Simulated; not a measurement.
# C2H4Al2F: results and run times by method

C2H4Al2F has 9 atoms, and is taken here as neutral and with spin multiplicity 2. A run at the r²SCAN-D4/def2-SVP level (98 basis functions) took 3.9 s, on 2 threads of an Arm Neoverse V1. Every run below took under ten seconds.

Neighbour distances include: Al–Al 2.60 Å, Al–F 1.67 Å, Al–C 2.05 to 2.10 Å, C–C 1.33 Å. Single points, computed with an electronic-structure code. Settings: unrestricted. Each run used 2 threads of an Arm Neoverse V1.

| Method | Basis | Energy (hartree) | Wall time | Notes |
| --- | --- | --- | --- | --- |
| r²SCAN-D4 | def2-SVP (98 functions) | −662.85104 | 3.9 s | no search from other starts |
| HF | STO-3G (37 functions) | −653.08258 | 0.30 s |  |

No ratio is drawn from the two times, since the runs differ in settings. ⟨S²⟩ of the unrestricted determinant reaches 1.15, against 0.75 for a pure spin state.

The r²SCAN-D4/def2-SVP run was launched with `dft run input.yaml --threads 2 --pin off --max-ram 4350MiB --events-out events.jsonl --progress --plain --runs-dir runs`.

Times are wall-clock times, each measured once on a shared host, where other jobs can slow it. The times of the program are those of a development build of December 2026. Unless noted, its times include a search for a lower state from other starts. The results hold for the settings shown, and need not be converged.
